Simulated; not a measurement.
# The cost of calculations on TaCo3

The system is a crystal of composition TaCo3. A run at the r²SCAN level (8 atoms, 12×12×10 k mesh) needed 7.5 min, on 1 thread of an Arm Neoverse V2.

Cell: 8 atoms, space group P6_3/mmc, edges of 5.167, 5.167 and 4.151 Å, angles of 90°, 90° and 120°, 12.00 Å³ per atom. Single points with forces, stress, bands on a path, DOS, Bader charges, populations and fields on a grid, run with an electronic-structure code. Settings: a 12×12×10 k mesh; no spin polarisation. Each run used 1 thread of an Arm Neoverse V2.
- PBE (plane waves to 420 eV with PAW): 4.7 min; no gap, pressure 0.0 GPa, largest force 0.000 eV/Å
- r²SCAN (plane waves to 500 eV with PAW): 7.5 min; no gap, pressure −7.5 GPa, largest force 0.073 eV/Å

No cost ratio is given, since the runs differ in settings.

The r²SCAN run was launched with `dft run input.yaml --threads 1 --pin off --max-ram 2560MiB --backend cpu --events-out ev --progress --plain --runs-dir out`.

Times are wall-clock times, each measured once on a host shared with other jobs, which makes it rough. The program was a development build of December 2026, and later builds may differ in speed. The results hold for the settings shown, and need not be converged.
